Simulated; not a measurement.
The cost of calculations on CH3NSi

CH3NSi has 6 atoms, and is taken here with a charge of +1 and with spin multiplicity 2. A run at the CCSD(T)/def2-TZVP level (117 basis functions) finished in 75 s, on 1 thread of an AMD EPYC (Zen 3).

Neighbour distances: Si–C 1.86 Å, C–N 1.33 Å, N–H 1.01 Å, C–H 1.09 Å. Single points, run with an electronic-structure code. Settings: unrestricted. Hardware for each run: 1 thread of an AMD EPYC (Zen 3).

Method     Basis                    Energy (hartree)  Wall time  Notes
r²SCAN-D4  def2-SVP (61 functions)  −383.55845        6.0 s      no search from other starts
HF         STO-3G (22 functions)    −378.24235        0.76 s

No ratio is drawn from the two times, since the runs differ in settings.

Another geometry was used too. Neighbour distances: Si–C 1.86 Å, C–N 1.32 Å, N–H 1.02 Å, C–H 1.11 Å. Single point, computed with an electronic-structure code. Settings: def2-TZVP (117 functions); unrestricted. CCSD(T) (7 frozen orbitals) took 75 s on 1 thread of an AMD EPYC (Zen 3). Result: energy −383.19720 hartree, correlation energy −0.46966 hartree.

The CCSD(T)/def2-TZVP run was launched with:
    dft run input.yaml --threads 1 --pin off --max-ram 2610MiB --events-out events.jsonl --progress --plain --runs-dir runs

Times are wall-clock times, each measured once on a shared host, where other jobs can slow it. The program was a development build of December 2026, and later builds may differ in speed. Unless noted, its times include a search for a lower state from other starts. Results belong to these settings; their convergence is not shown here.
